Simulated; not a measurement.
# CH4FInS at 2 levels of theory: results, times and hardware

CH4FInS (SMILES C[S][InH][F]) has 8 atoms, and is taken here as neutral and with spin multiplicity 1. A geometry optimisation at the PBE0-D4/def2-TZVP level (173 basis functions) took 2.0 min, on 1 thread of an Arm Neoverse N1.

Neighbour distances at the start include: In–S 2.40 Å, In–F 2.00 Å, C–S 1.85 Å, In–H 1.72 Å. Geometry optimisations, computed with an electronic-structure code. Settings: def2-TZVP (173 functions); core potential.

| Method | Energy (hartree) | Dipole (D) | Wall time | Hardware |
| --- | --- | --- | --- | --- |
| LDA | −726.09807 | 1.39 | 20 s | 1 thread, Intel Xeon Platinum 8488C (Sapphire Rapids) |
| PBE0-D4 | −728.52845 | 1.38 | 2.0 min | 1 thread, Arm Neoverse N1 |

No ratio is drawn from the two times, since the runs differ in hardware.

The PBE0-D4 run was launched with `dft run input.yaml --threads 1 --pin off --max-ram 2560MiB --backend cpu --events-out ev --progress --plain --runs-dir out`.

Times are wall-clock times, each measured once on a host shared with other jobs, which makes it rough. The times of the program are those of a development build of December 2026. Unless noted, its times include a search for a lower state from other starts. The results hold for the settings shown, and need not be converged.
